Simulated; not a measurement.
# The cost of calculations on C31H19F3OS4

C31H19F3OS4 has 58 atoms, and is taken here with a charge of −1 and with spin multiplicity 2. A run at the PBE0-D4/def2-SVP level (657 basis functions) finished in 23 s, on one NVIDIA H100 GPU and 2 threads of an AMD EPYC 7R13 (Zen 3).

Neighbour distances include: C–S 1.75 Å, C–F 1.32 to 1.36 Å, C–O 1.36 to 1.42 Å, C–C 1.36 to 1.46 Å. Single points, computed with an electronic-structure code. Settings: def2-SVP (657 functions); unrestricted; no search from other starts; density fitting. Hardware for each run: one NVIDIA H100 GPU and 2 threads of an AMD EPYC 7R13 (Zen 3).

| Method | Energy (hartree) | Wall time | Notes |
| --- | --- | --- | --- |
| PBE-D4 | −3156.23269 | 19 s | started from an earlier run |
| PBE0-D4 | −3156.41932 | 23 s |  |

No ratio is drawn from the two times, since the runs differ in settings. A busy host probably lengthened the run of PBE0-D4.

The PBE0-D4 run was launched with `dft run in.yaml --threads 2 --pin off --events-out ev --progress --plain --max-ram 32768MiB --backend cuda --devices 0, --max-vram 18GiB`.

Times are wall-clock times, each measured once on a shared host, where other jobs can slow it. Other jobs may have used the GPU too. The times of the program are those of a development build of December 2026. Results belong to these settings; their convergence is not shown here.
